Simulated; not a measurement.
# How long does RPA@PBE take for GaPNH?

GaPNH has 4 atoms, and is taken here as neutral and with spin multiplicity 1. A run at the RPA@PBE/cc-pVTZ level (121 basis functions) needed 66 s, on 1 thread of an AMD EPYC 7R13 (Zen 3). Every run below took under five minutes.

Neighbour distances: Ga–P 2.17 Å, Ga–N 1.76 Å, P–H 1.43 Å. Single points, computed with an electronic-structure code.

| Method | Basis | Energy (hartree) | Correlation energy (hartree) | Wall time | Hardware | Notes |
| --- | --- | --- | --- | --- | --- | --- |
| PBE | cc-pVTZ (121 functions) | −2320.98030 | – | 48 s | 1 thread, AMD EPYC 7R13 (Zen 3) | unrestricted |
| r²SCAN | cc-pVTZ (121 functions) | −2321.42475 | – | 58 s | 1 thread, AMD EPYC 7R13 (Zen 3) | unrestricted |
| HF | cc-pVTZ (121 functions) | −2318.96646 | – | 54 s | 1 thread, AMD EPYC 7R13 (Zen 3) | unrestricted |
| B3LYP | cc-pVTZ (121 functions) | −2321.55341 | – | 39 s | 1 thread, AMD EPYC 7R13 (Zen 3) | unrestricted |
| PBE0 | cc-pVTZ (121 functions) | −2321.03651 | – | 38 s | 1 thread, AMD EPYC 7R13 (Zen 3) | unrestricted |
| ωB97M-V | cc-pVTZ (121 functions) | −2321.33057 | – | 2.1 min | 1 thread, AMD EPYC 7R13 (Zen 3) | unrestricted |
| B2PLYP | cc-pVTZ (121 functions) | −2320.89966 | – | 55 s | 1 thread, AMD EPYC 7R13 (Zen 3) | 20 frozen orbitals; unrestricted |
| MP2 | 6-31G* (71 functions) | −2318.81172 | −0.28415 | 9.0 s | 1 thread, Arm Neoverse V1 | 20 frozen orbitals; also forces |
| RPA@PBE | cc-pVTZ (121 functions) | −2319.56501 | −0.67534 | 66 s | 1 thread, AMD EPYC 7R13 (Zen 3) | 20 frozen orbitals; unrestricted |

No ratio to PBE/cc-pVTZ is drawn for the higher levels, because of different hardware or settings or searches for a lower state. ⟨S²⟩ of the unrestricted determinant reaches 1.28, against 0.00 for a pure spin state.

The RPA@PBE/cc-pVTZ run was launched with `dft run in.yaml --threads 1 --pin off --events-out ev --progress --plain --max-ram 4096MiB --backend cpu`.

Each time is the wall time of a single run on a host shared with other jobs, which makes it rough. The program was a development build of December 2026, and later builds may differ in speed. Unless noted, its times include a search for a lower state from other starts. The results hold for the settings shown, and need not be converged.
